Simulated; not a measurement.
# Timings for BeIn31P32: PBE, HSE06 and more

The system is a supercell of composition BeIn31P32 with a charge of −1 per cell. A run at the HSE06 level (64 atoms, 1×1×1 k mesh) finished in 64 s, on one NVIDIA H100 GPU and 2 threads of an AMD EPYC 7R13 (Zen 3). Every run below took under five minutes.

Cell: 64 atoms, edges of 11.756 Å, angles of 90°, 25.39 Å³ per atom. Single points with forces, populations and analysis of states, computed with an electronic-structure code. Settings: no spin polarisation. Hardware for each run: one NVIDIA H100 GPU and 2 threads of an AMD EPYC 7R13 (Zen 3).
- PBE (plane waves to 420 eV with PAW; 1×1×1 shifted mesh; symmetry off): 6.5 s; gap 1.71 eV, largest force 0.098 eV/Å
- PBEsol (plane waves to 420 eV with PAW; 1×1×1 mesh): 5.7 s; gap 0.56 eV, largest force 0.163 eV/Å
- r²SCAN (plane waves to 500 eV with PAW; 1×1×1 shifted mesh; symmetry off): 13 s; gap 2.08 eV, largest force 0.122 eV/Å
- HSE06 (plane waves to 420 eV with PAW; 1×1×1 mesh): 64 s; gap 1.48 eV, largest force 0.291 eV/Å

No ratio to PBE is drawn for r²SCAN or HSE06, since the runs differ in settings. The gap is 0.92 eV wider with HSE06 than with PBEsol.

The HSE06 run was launched with `dft run in.yaml --threads 2 --pin off --max-ram 20900MiB --runs-dir r --events-out ev --progress --plain --backend cuda --devices 0, --max-vram 18GiB`.

Each time is the wall time of a single run on a shared host, where other jobs can slow it. Other jobs may have used the GPU too. The times of the program are those of a development build of December 2026. Gaps lie between the cell's highest filled and lowest empty level on the k mesh. The results hold for the settings shown, and need not be converged.
